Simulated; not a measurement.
# What r²SCAN and PBE0 cost for C3H6OS2Si

C3H6OS2Si (SMILES CS[SiH]1OC=CS1) has 13 atoms, and is taken here as neutral and with spin multiplicity 3, which need not be its ground state. A run at the PBE0/def2-SVPD level (209 basis functions) finished in 21 s, on 2 threads of an Intel Xeon at 2.7 GHz.

Neighbour distances include: Si–S 2.12 to 2.17 Å, C–S 1.78 to 1.83 Å, Si–O 1.70 Å, C–O 1.36 Å. Single point, run with an electronic-structure code. Settings: def2-SVPD (209 functions); unrestricted. PBE0 took 21 s on 2 threads of an Intel Xeon at 2.7 GHz. Result: energy −1277.88779 hartree.

Another geometry was used too. Neighbour distances include: Si–S 2.13 to 2.16 Å, C–S 1.75 to 1.83 Å, Si–O 1.64 Å, C–O 1.36 Å. Single point, run with an electronic-structure code. Settings: def2-SVP (140 functions); unrestricted; no search from other starts. r²SCAN-D4 took 7.2 s on 2 threads of an Intel Xeon at 2.7 GHz. Result: energy −1278.29212 hartree.

The PBE0/def2-SVPD run was launched with `dft run input.yaml --threads 2 --pin off --max-ram 5220MiB --events-out events.jsonl --progress --plain --runs-dir runs`.

Each time is the wall time of a single run on a host shared with other jobs, which makes it rough. The times of the program are those of a development build of December 2026. Unless noted, its times include a search for a lower state from other starts. The results hold for the settings shown, and need not be converged.
